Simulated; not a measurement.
# Timings for C6H14Zn: PBE, RPA@PBE and more

C6H14Zn has 21 atoms, and is taken here as neutral and with spin multiplicity 1. A run at the RPA@PBE/def2-TZVP level (318 basis functions) finished in 16 s, on 4 threads of an Arm Neoverse V2, building on an earlier run. Every run below took under a minute.

Neighbour distances: Zn–C 1.94 to 1.95 Å, C–C 1.53 to 1.54 Å, C–H 1.10 to 1.11 Å. Single points, run with an electronic-structure code. Settings: def2-TZVP (318 functions); no search from other starts; started from an earlier run. Each run used 4 threads of an Arm Neoverse V2.

| Method | Energy (hartree) | Correlation energy (hartree) | HOMO–LUMO gap (eV) | Dipole (D) | Wall time | Notes |
| --- | --- | --- | --- | --- | --- | --- |
| PBE-D4 | −2015.94766 | – | 5.07 | 0.28 | 6.5 s | also forces |
| r²SCAN-D4 | −2016.38223 | – | 5.60 | – | 11 s |  |
| B3LYP-D4 | −2016.63331 | – | 6.49 | – | 9.0 s |  |
| PBE0-D4 | −2016.00981 | – | 6.95 | – | 9.5 s |  |
| r²SCANh-D4 | −2016.35862 | – | 6.28 | – | 15 s |  |
| MP2 | −2014.69336 | −1.47416 | – | – | 11 s | 15 frozen orbitals |
| RPA@PBE | −2015.41433 | −2.28809 | – | – | 16 s | 15 frozen orbitals |

No ratio to PBE-D4 is drawn for the higher levels, since the runs differ in settings.

The RPA@PBE run was launched with `dft run in.yaml --threads 4 --pin off --events-out ev --progress --plain --max-ram 4787MiB`.

Each time is the wall time of a single run on a shared host, where other jobs can slow it. The times of the program are those of a development build of December 2026. The results hold for the settings shown, and need not be converged.
